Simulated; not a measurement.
# Timings for C2H3NS: PBE and PBE0

C2H3NS has 7 atoms, and is taken here as neutral and with spin multiplicity 1. A geometry optimisation at the PBE0-D4/def2-TZVP level (148 basis functions) took 60 s, on 2 threads of an Arm Neoverse V2. Every run below took under five minutes.

Neighbour distances at the start: N–S 1.54 Å, C–S 1.65 to 1.85 Å, C–H 1.11 Å. Geometry optimisation, computed with an electronic-structure code. Settings: def2-TZVP (148 functions). PBE0-D4 took 60 s on 2 threads of an Arm Neoverse V2. Result: energy −530.53030 hartree, dipole 4.26 D.

Neighbour distances at the start: N–S 1.76 Å, C–S 1.68 to 1.81 Å, C–H 1.09 Å. Geometry optimisation, run with an electronic-structure code. Settings: def2-SVP (75 functions). PBE-D4 took 18 s on 2 threads of an Arm Neoverse V2. Result: energy −530.09513 hartree, dipole 5.18 D.

The PBE0-D4/def2-TZVP run was launched with `dft run in.yaml --threads 2 --pin off --events-out ev --progress --plain --max-ram 4352MiB`.

Each time is the wall time of a single run on a shared host, where other jobs can slow it. The program was a development build of December 2026, and later builds may differ in speed. Unless noted, its times include a search for a lower state from other starts. Results belong to these settings; their convergence is not shown here.
